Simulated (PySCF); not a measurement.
# Timings for C13H13La: PBE, B3LYP and more

C13H13La has 27 atoms, and is taken here as neutral and with spin multiplicity 1. A run at the B3LYP level (280 basis functions) needed 22 s in PySCF, on 8 threads of an Intel Xeon 6975P-C (Granite Rapids), building on an earlier run.

Neighbour distances: La–C 2.73 to 2.86 Å, C–C 1.43 Å, C–H 1.09 to 1.10 Å. Single points with forces, run with PySCF 2.14.0. Settings: La lcecp-1-SVP with ECP46, C def2-SVP, H def2-SVP (280 functions); density fitting; started from an earlier run. Hardware for each run: 8 threads of an Intel Xeon 6975P-C (Granite Rapids).

| Method | Energy (hartree) | HOMO–LUMO gap (eV) | Dipole (D) | Wall time |
| --- | --- | --- | --- | --- |
| PBE | −533.86303 | 3.11 | 1.13 | 20 s |
| M06-L | −534.42699 | 3.40 | 1.34 | 30 s |
| B3LYP | −534.50228 | 4.28 | 1.25 | 22 s |
| PBE0 | −533.90473 | 4.67 | 1.33 | 23 s |

No ratio to PBE is drawn for M06-L, B3LYP or PBE0, because of a start from an earlier run.

The B3LYP run was launched with `OMP_NUM_THREADS=8 python run.py`.

Times are wall-clock times, each measured once on a shared host, where other jobs can slow it. Results belong to these settings; their convergence is not shown here.
